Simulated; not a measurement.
# C2H6N2S at 8 levels of theory: results, times and hardware

C2H6N2S (SMILES CSC(=N)N) has 11 atoms, and is taken here as neutral and with spin multiplicity 1. A run at the CCSD(T)/def2-TZVPP level (250 basis functions) took 2.2 min, on 4 threads of an Arm Neoverse V1. Every run below took under five minutes.

Neighbour distances: C–S 1.78 to 1.80 Å, C–N 1.27 to 1.37 Å, N–H 1.01 Å, C–H 1.09 Å. Single points, run with an electronic-structure code. Hardware for each run: 4 threads of an Arm Neoverse V1.

| Method | Basis | Energy (hartree) | Correlation energy (hartree) | HOMO–LUMO gap (eV) | Dipole (D) | Wall time | Notes |
| --- | --- | --- | --- | --- | --- | --- | --- |
| PBE-D4 | def2-TZVPP (250 functions) | −587.21253 | – | 4.87 | 3.19 | 2.3 s | also forces |
| r²SCAN-D4 | def2-TZVPP (250 functions) | −587.47478 | – | 5.42 | 3.32 | 4.4 s | also forces |
| B3LYP-D4 | def2-TZVPP (250 functions) | −587.64170 | – | 6.53 | 3.28 | 4.0 s | also forces |
| PBE0-D4 | def2-TZVPP (250 functions) | −587.25350 | – | 7.04 | – | 2.6 s |  |
| ωB97X-V | def2-TZVPP (250 functions) | −587.48610 | – | 11.41 | – | 7.0 s |  |
| B2PLYP | def2-TZVPP (250 functions) | −587.32014 | – | – | – | 5.0 s | 9 frozen orbitals |
| MP2 | def2-QZVPP (478 functions) | −586.75160 | −0.99418 | – | – | 21 s | 9 frozen orbitals |
| CCSD(T) | def2-TZVPP (250 functions) | −586.74587 | −1.00858 | – | – | 2.2 min | 9 frozen orbitals |

At the same numerical settings on the same kind of machine, r²SCAN-D4/def2-TZVPP took about 1.9 times as long as PBE-D4/def2-TZVPP, and B3LYP-D4/def2-TZVPP about 1.7 times. No ratio to PBE-D4/def2-TZVPP is drawn for the other higher levels, since the runs differ in settings.

The CCSD(T)/def2-TZVPP run was launched with `dft run in.yaml --threads 4 --pin off --events-out ev --progress --plain --max-ram 10444MiB`.

Times are wall-clock times, each measured once on a host shared with other jobs, which makes it rough. The program was a development build of December 2026, and later builds may differ in speed. Unless noted, its times include a search for a lower state from other starts. Results belong to these settings; their convergence is not shown here.
